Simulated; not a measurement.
# Timings for CH4F2GaN: r²SCAN, CCSD(T) and more

CH4F2GaN (SMILES N[CH2][Ga]([F])[F]) has 9 atoms, and is taken here as neutral and with spin multiplicity 1. A run at the CCSD(T)/def2-SVP level (108 basis functions) finished in 12 s, on 2 threads of an Arm Neoverse V2. Every run below took under a minute.

Neighbour distances include: Ga–F 1.75 to 1.76 Å, Ga–C 1.98 Å, C–N 1.44 Å, N–H 1.02 Å. Single points, run with an electronic-structure code. Hardware for each run: 2 threads of an Arm Neoverse V2.

| Method | Basis | Energy (hartree) | Correlation energy (hartree) | Wall time | Notes |
| --- | --- | --- | --- | --- | --- |
| MP2 | def2-TZVPP (228 functions) | −2218.09481 | −1.11417 | 4.2 s | 13 frozen orbitals |
| CCSD(T) | def2-SVP (108 functions) | −2217.29930 | −0.93334 | 12 s | 13 frozen orbitals |

No cost ratio is given, since the runs differ in settings.

Another geometry was used too. Neighbour distances include: Ga–F 1.79 to 1.82 Å, Ga–C 2.23 Å, C–N 1.37 Å, N–H 1.01 Å. Single point, run with an electronic-structure code. Settings: def2-SVP (108 functions); no search from other starts. r²SCAN-D4 took 1.7 s on 2 threads of an Arm Neoverse V2. Result: energy −2219.24945 hartree, HOMO–LUMO gap 3.77 eV.

The CCSD(T)/def2-SVP run was launched with `dft run input.yaml --threads 2 --pin off --max-ram 5220MiB --events-out events.jsonl --progress --plain --runs-dir runs`.

Each time is the wall time of a single run on a host shared with other jobs, which makes it rough. The program was a development build of December 2026, and later builds may differ in speed. Unless noted, its times include a search for a lower state from other starts. Results belong to these settings; their convergence is not shown here.
